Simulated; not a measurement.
# Timings for AlBSi2H6O: PBE, PBE0 and more

AlBSi2H6O (SMILES [SiH3][Al]1[BH]O[SiH2]1) has 11 atoms, and is taken here as neutral and with spin multiplicity 1. A geometry optimisation at the PBE0-D4/6-31G* level (99 basis functions) needed 17 s, on 2 threads of an AMD EPYC 9R45 (Zen 5). Every run below took under ten minutes.

Neighbour distances at the start include: Al–Si 2.47 to 2.48 Å, Si–O 1.78 Å, Al–B 2.20 Å, B–O 1.36 Å. Geometry optimisations, computed with an electronic-structure code. Settings: def2-SVP (112 functions). Each one ran with 1 thread of an Arm Neoverse V2.
- PBE-D4: 2.2 min; energy −924.21571 hartree, dipole 1.26 D
- r²SCAN-D4: 4.9 min; energy −924.63741 hartree, dipole 1.30 D

No cost ratio is given, because of possibly different numbers of steps.

Neighbour distances at the start include: Al–Si 2.24 to 2.30 Å, Si–O 1.76 Å, Al–B 2.09 Å, B–O 1.57 Å. Geometry optimisation, computed with an electronic-structure code. Settings: 6-31G* (99 functions). PBE0-D4 took 17 s on 2 threads of an AMD EPYC 9R45 (Zen 5). Result: energy −924.59403 hartree, dipole 1.43 D.

The PBE0-D4/6-31G* run was launched with `dft run input.yaml --threads 2 --pin off --max-ram 3072MiB --backend cpu --events-out ev --progress --plain --runs-dir out`.

Times are wall-clock times, each measured once on a host shared with other jobs, which makes it rough. The times of the program are those of a development build of December 2026. Unless noted, its times include a search for a lower state from other starts. Results belong to these settings; their convergence is not shown here.
